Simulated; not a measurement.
# Timings for Nb4O3: PBE, RPA@PBE and more

Nb4O3 has 7 atoms, and is taken here with a charge of +1 and with spin multiplicity 2. A run at the RPA@PBE/def2-TZVP level (253 basis functions) finished in 32 s, on 4 threads of an Arm Neoverse V1, building on an earlier run. Every run below took under five minutes.

Neighbour distances: Nb–Nb 2.47 to 2.78 Å, Nb–O 1.88 to 2.11 Å, O–O 1.47 Å. Single points, run with an electronic-structure code. Settings: def2-TZVP (253 functions); unrestricted; no search from other starts; core potential; started from an earlier run. Each run used 4 threads of an Arm Neoverse V1.

| Method | Energy (hartree) | Correlation energy (hartree) | Wall time | Notes |
| --- | --- | --- | --- | --- |
| PBE-D4 | −453.39679 | – | 16 s | also forces |
| r²SCAN-D4 | −453.49041 | – | 92 s |  |
| CAM-B3LYP-D4 | −453.12064 | – | 2.0 min |  |
| LC-ωPBE | −453.22223 | – | 54 s |  |
| PBE0-D4 | −453.16174 | – | 62 s |  |
| PBE-QIDH | −452.76382 | – | 54 s | 3 frozen orbitals |
| MP2 | −451.98848 | −2.14797 | 26 s | 3 frozen orbitals |
| RPA@PBE | −452.87892 | −3.32812 | 32 s | 3 frozen orbitals |

No ratio to PBE-D4 is drawn for the higher levels, since the runs differ in settings. ⟨S²⟩ of the unrestricted determinant reaches 4.56, against 0.75 for a pure spin state.

The RPA@PBE run was launched with `dft run in.yaml --threads 4 --pin off --events-out ev --progress --plain --max-ram 4787MiB`.

Each time is the wall time of a single run on a host shared with other jobs, which makes it rough. The program was a development build of December 2026, and later builds may differ in speed. Results belong to these settings; their convergence is not shown here.
